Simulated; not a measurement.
# CH7OSiTe at 2 levels of theory: results, times and hardware

CH7OSiTe (SMILES CO[SiH2][TeH2+]) has 11 atoms, and is taken here with a charge of +1 and with spin multiplicity 1. A run at the r²SCAN-D4/def2-SVP level (107 basis functions) took 3.3 s, on 2 threads of an Intel Xeon at 2.5 GHz (Skylake/Cascade Lake).

Neighbour distances include: Si–Te 2.74 Å, Si–O 1.58 Å, C–O 1.41 Å, Te–H 1.63 Å. Single points, computed with an electronic-structure code. Each one ran with 2 threads of an Intel Xeon at 2.5 GHz (Skylake/Cascade Lake).
- r²SCAN-D4 (def2-SVP, 107 functions; no search from other starts; core potential): 3.3 s; energy −674.62256 hartree
- HF (STO-3G, 53 functions): 1.1 s; energy −6947.88037 hartree

No ratio is drawn from the two times, since the runs differ in settings.

The r²SCAN-D4/def2-SVP run was launched with `dft run input.yaml --threads 2 --pin off --max-ram 4350MiB --events-out events.jsonl --progress --plain --runs-dir runs`.

Times are wall-clock times, each measured once on a shared host, where other jobs can slow it. The program was a development build of December 2026, and later builds may differ in speed. Unless noted, its times include a search for a lower state from other starts. Results belong to these settings; their convergence is not shown here.
